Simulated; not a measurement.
# CH2GaOSn: results and run times by method

CH2GaOSn (SMILES [CH]1=[Sn][GaH][O]1) has 6 atoms, and is taken here as neutral and with spin multiplicity 2. A run at the r²SCAN-D4/def2-SVP level (96 basis functions) took 3.9 s, on 2 threads of an Intel Xeon Platinum 8259CL (Cascade Lake).

Neighbour distances include: Ga–Sn 2.68 Å, Sn–C 2.19 Å, Ga–O 2.07 Å, C–O 1.28 Å. Single points, computed with an electronic-structure code. Settings: unrestricted. Hardware for each run: 2 threads of an Intel Xeon Platinum 8259CL (Cascade Lake).

| Method | Basis | Energy (hartree) | Wall time | Notes |
| --- | --- | --- | --- | --- |
| r²SCAN-D4 | def2-SVP (96 functions) | −2253.33038 | 3.9 s | no search from other starts; core potential |
| HF | STO-3G (57 functions) | −7976.65202 | 29 s |  |

No ratio is drawn from the two times, since the runs differ in settings. ⟨S²⟩ of the unrestricted determinant reaches 1.84, against 0.75 for a pure spin state.

The r²SCAN-D4/def2-SVP run was launched with `dft run input.yaml --threads 2 --pin off --max-ram 4350MiB --events-out events.jsonl --progress --plain --runs-dir runs`.

Times are wall-clock times, each measured once on a host shared with other jobs, which makes it rough. The times of the program are those of a development build of December 2026. Unless noted, its times include a search for a lower state from other starts. Results belong to these settings; their convergence is not shown here.
